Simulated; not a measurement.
# TiH3S3Cl at 2 levels of theory: results, times and hardware

TiH3S3Cl has 8 atoms, and is taken here with a charge of +1 and with spin multiplicity 2. A run at the PBE0/def2-TZVPD level (259 basis functions) needed 89 s, on 2 threads of an Intel Xeon Platinum 8488C (Sapphire Rapids). Every run below took under five minutes.

Neighbour distances: Ti–Cl 2.16 Å, Ti–S 2.27 Å, S–H 1.35 Å. Single point, run with an electronic-structure code. Settings: def2-TZVPD (259 functions); unrestricted. PBE0 took 89 s on 2 threads of an Intel Xeon Platinum 8488C (Sapphire Rapids). Result: energy −2505.15956 hartree.

Another geometry was used too. Neighbour distances: Ti–Cl 2.17 Å, Ti–S 2.27 Å, S–H 1.35 Å. Single point with forces, computed with an electronic-structure code. Settings: def2-mTZVP (130 functions); unrestricted. r²SCAN-D3(BJ) took 48 s on 4 threads of an Arm Neoverse V2. Result: energy −2505.78036 hartree.

The PBE0/def2-TZVPD run was launched with `dft run input.yaml --threads 2 --pin off --max-ram 5220MiB --events-out events.jsonl --progress --plain --runs-dir runs`.

Times are wall-clock times, each measured once on a host shared with other jobs, which makes it rough. The program was a development build of December 2026, and later builds may differ in speed. Unless noted, its times include a search for a lower state from other starts. Results belong to these settings; their convergence is not shown here.
